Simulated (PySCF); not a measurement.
TaHO2F2 at 6 levels of theory: results, times and hardware

TaHO2F2 (SMILES [O]=[Ta]([OH])([F])[F]) has 6 atoms, and is taken here as neutral and with spin multiplicity 1. A run at the MP2/def2-TZVP level (170 basis functions) took 3.6 min in PySCF, on 1 thread of an Intel Xeon at 2.7 GHz. Every run below took under five minutes.

Neighbour distances: Ta–F 1.88 Å, Ta–O 1.71 to 1.89 Å, O–H 0.96 Å. Single points with forces, run with PySCF 2.14.0. Settings: core potential. Hardware for each run: 1 thread of an Intel Xeon at 2.7 GHz.

Method  Basis                      Energy (hartree)  Correlation energy (hartree)  HOMO–LUMO gap (eV)  Dipole (D)  Wall time  Notes
PBE     def2-TZVP (170 functions)  −407.89903        –                             6.26                2.50        2.3 min
SVWN5   def2-TZVP (170 functions)  −405.78379        –                             6.22                2.57        1.7 min
HF      def2-SVP (93 functions)    −405.53375        –                             15.69               2.83        20 s
B3LYP   def2-SVPD (135 functions)  −407.79966        –                             8.15                2.56        82 s
PBE0    def2-SVP (93 functions)    −407.38575        –                             8.75                2.62        49 s
MP2     def2-TZVP (170 functions)  −407.34065        −1.34160                      –                   –           3.6 min    4 frozen orbitals

At the same numerical settings on the same kind of machine, MP2/def2-TZVP took about 1.5 times as long as PBE/def2-TZVP. No ratio to PBE/def2-TZVP is drawn for B3LYP/def2-SVPD or PBE0/def2-SVP, since the runs differ in settings.

The MP2/def2-TZVP run was launched with:
    OMP_NUM_THREADS=1 python run.py

Times are wall-clock times, each measured once on a host shared with other jobs, which makes it rough. The results hold for the settings shown, and need not be converged.
